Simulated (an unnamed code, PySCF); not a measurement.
# The cost of calculations on C4H12N2

C4H12N2 (SMILES CC(C)(C)NN) has 18 atoms, and is taken here as neutral and with spin multiplicity 1. A run at the CCSD(T)/def2-TZVPP level (354 basis functions) needed 17 s in the unnamed code, on one NVIDIA H100 GPU and 2 threads of an AMD EPYC 7R13 (Zen 3).

Neighbour distances include: N–N 1.41 Å, C–N 1.47 Å, C–C 1.52 to 1.53 Å, N–H 1.01 to 1.02 Å. Single points, computed with the unnamed code. Settings: def2-TZVPP (354 functions).

| Method | Energy (hartree) | Correlation energy (hartree) | HOMO–LUMO gap (eV) | Dipole (D) | Wall time | Hardware | Notes |
| --- | --- | --- | --- | --- | --- | --- | --- |
| LDA | −266.82032 | – | 5.13 | – | 1.9 s | 4 threads, Arm Neoverse V2 |  |
| BLYP-D4 | −269.11641 | – | 5.08 | – | 3.2 s | 4 threads, Arm Neoverse V2 |  |
| B97M-V | −269.21421 | – | 5.81 | – | 13 s | 4 threads, Arm Neoverse V2 |  |
| r²SCAN-D4 | −269.06764 | – | 6.17 | 1.58 | 7.0 s | 4 threads, Arm Neoverse V2 | also forces |
| BHLYP-D4 | −269.07016 | – | 9.48 | – | 4.7 s | 4 threads, Arm Neoverse V2 |  |
| HSE06-D4 | −268.89867 | – | 6.69 | – | 4.6 s | 4 threads, Arm Neoverse V2 |  |
| PBE0-D4 | −268.91568 | – | 7.47 | – | 4.2 s | 4 threads, Arm Neoverse V2 |  |
| PBE-QIDH | −268.87085 | – | – | – | 9.5 s | 4 threads, Arm Neoverse V2 | 6 frozen orbitals |
| MP2 | −268.56319 | −1.14099 | – | – | 6.5 s | 4 threads, Arm Neoverse V2 | 6 frozen orbitals |
| RPA@PBE | −269.24198 | −1.87757 | – | – | 9.5 s | 4 threads, Arm Neoverse V2 | 6 frozen orbitals |
| CCSD(T) | −268.66743 | −1.24522 | – | – | 17 s | 1 × NVIDIA H100 + 2 threads, AMD EPYC 7R13 (Zen 3) | 6 frozen orbitals |

At the same numerical settings on the same kind of machine, PBE-QIDH took about 5.0 times as long as LDA, MP2 about 3.4 times and RPA@PBE about 5.0 times. No ratio to LDA is drawn for r²SCAN-D4 or CCSD(T), since the runs differ in hardware or settings. MP2 gives 92 % of the correlation energy of CCSD(T).

Another geometry was used too. Neighbour distances include: N–N 1.39 Å, C–N 1.47 Å, C–C 1.53 to 1.54 Å, N–H 1.02 Å. NMR calculations, computed with PySCF 2.14.0 (with in-house routines). Settings: pcSseg-1 (162 functions); density fitting. Each run used 1 thread of an AMD EPYC 9R14 (Zen 4).

| Method | Mean C shielding (ppm) | Mean H shielding (ppm) | HOMO–LUMO gap (eV) | Notes |
| --- | --- | --- | --- | --- |
| PBE | 146.2 | 29.97 | 5.35 |  |
| PBE0 | 151.8 | 29.95 | 8.03 | continuum solvent, water |

The CCSD(T)/def2-TZVPP run was launched with `dft run in.yaml --threads 2 --pin off --events-out ev --progress --plain --max-ram 22528MiB --backend cuda --devices 0, --max-vram 18GiB`.

Times are wall-clock times, each measured once on a shared host, where other jobs can slow it. Other jobs may have used the GPU too. The times of the unnamed code are those of a development build of December 2026. Unless noted, its times include a search for a lower state from other starts. The results hold for the settings shown, and need not be converged.
